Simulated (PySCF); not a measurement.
# CHNNd: results and run times by method

CHNNd has 4 atoms, and is taken here with a charge of +3 and with spin multiplicity 1. A run at the B3LYP level (66 basis functions) took 9.8 s in PySCF, on 2 threads of an Intel Xeon at 2.5 GHz (Skylake/Cascade Lake), building on an earlier run. Every run below took under a minute.

Neighbour distances: Nd–N 2.28 Å, Nd–C 3.45 Å, C–N 1.17 Å, C–H 1.11 Å. Single points with forces, run with PySCF 2.14.0. Settings: Nd lcecp-1-SVP with ECP49, N def2-SVP, C def2-SVP, H def2-SVP (66 functions); density fitting; 3 f electrons in the core, outside the multiplicity; started from an earlier run. Hardware for each run: 2 threads of an Intel Xeon at 2.5 GHz (Skylake/Cascade Lake).
- BP86: 12 s; energy −126.03830 hartree, HOMO–LUMO gap 4.91 eV
- B3LYP: 9.8 s; energy −125.99928 hartree, HOMO–LUMO gap 6.40 eV

No ratio is drawn from the two times, because of a start from an earlier run.

The B3LYP run was launched with `OMP_NUM_THREADS=2 python run.py`.

Times are wall-clock times, each measured once on a shared host, where other jobs can slow it. The results hold for the settings shown, and need not be converged.
